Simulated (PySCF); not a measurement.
# How long does TPSS take for DySF?

DySF has 3 atoms, and is taken here with a charge of +1 and with spin multiplicity 1. A run at the TPSS level (62 basis functions) finished in 2.8 s in PySCF, on 2 threads of an Arm Neoverse V1, building on an earlier run.

Neighbour distances: Dy–S 2.19 Å, Dy–F 1.90 Å. Single points with forces, run with PySCF 2.14.0. Settings: Dy lcecp-2-SVP with ECP54, S def2-SVP, F def2-SVP (62 functions); density fitting; 8 f electrons in the core, outside the multiplicity; started from an earlier run. Each run used 2 threads of an Arm Neoverse V1.

| Method | Energy (hartree) | HOMO–LUMO gap (eV) | Wall time |
| --- | --- | --- | --- |
| revPBE | −541.61515 | 2.16 | 2.4 s |
| TPSS | −541.70596 | 2.37 | 2.8 s |

No ratio is drawn from the two times, because of a start from an earlier run.

The TPSS run was launched with `OMP_NUM_THREADS=2 python run.py`.

Each time is the wall time of a single run on a host shared with other jobs, which makes it rough. Results belong to these settings; their convergence is not shown here.
